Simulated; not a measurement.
# Timings for C4H9NO2S: r²SCAN, CCSD(T) and more

C4H9NO2S (SMILES COC(SC)C(N)=O) has 17 atoms, and is taken here as neutral and with spin multiplicity 1. A run at the CCSD(T)/def2-SVP level (161 basis functions) took 34 s, on 4 threads of an Intel Xeon Platinum 8488C (Sapphire Rapids). Every run below took under a minute.

Neighbour distances include: C–S 1.82 to 1.85 Å, C–O 1.22 to 1.42 Å, C–N 1.37 Å, C–C 1.54 Å. Single points, computed with an electronic-structure code. Each run used 4 threads of an Intel Xeon Platinum 8488C (Sapphire Rapids).

| Method | Basis | Energy (hartree) | Correlation energy (hartree) | Wall time | Notes |
| --- | --- | --- | --- | --- | --- |
| MP2 | def2-TZVPP (385 functions) | −760.09987 | −1.53220 | 9.6 s | 12 frozen orbitals |
| CCSD(T) | def2-SVP (161 functions) | −759.34016 | −1.33025 | 34 s | 12 frozen orbitals |

No ratio is drawn from the two times, since the runs differ in settings.

Another geometry was used too. Neighbour distances include: C–S 1.81 to 1.85 Å, C–O 1.21 to 1.41 Å, C–N 1.35 Å, C–C 1.53 Å. Single point, run with an electronic-structure code. Settings: def2-SVP (161 functions); no search from other starts. r²SCAN-D4 took 2.0 s on 4 threads of an Intel Xeon Platinum 8488C (Sapphire Rapids). Result: energy −760.61924 hartree.

The CCSD(T)/def2-SVP run was launched with `dft run input.yaml --threads 4 --pin off --max-ram 7830MiB --events-out events.jsonl --progress --plain --runs-dir runs`.

Each time is the wall time of a single run on a host shared with other jobs, which makes it rough. The times of the program are those of a development build of December 2026. Unless noted, its times include a search for a lower state from other starts. The results hold for the settings shown, and need not be converged.
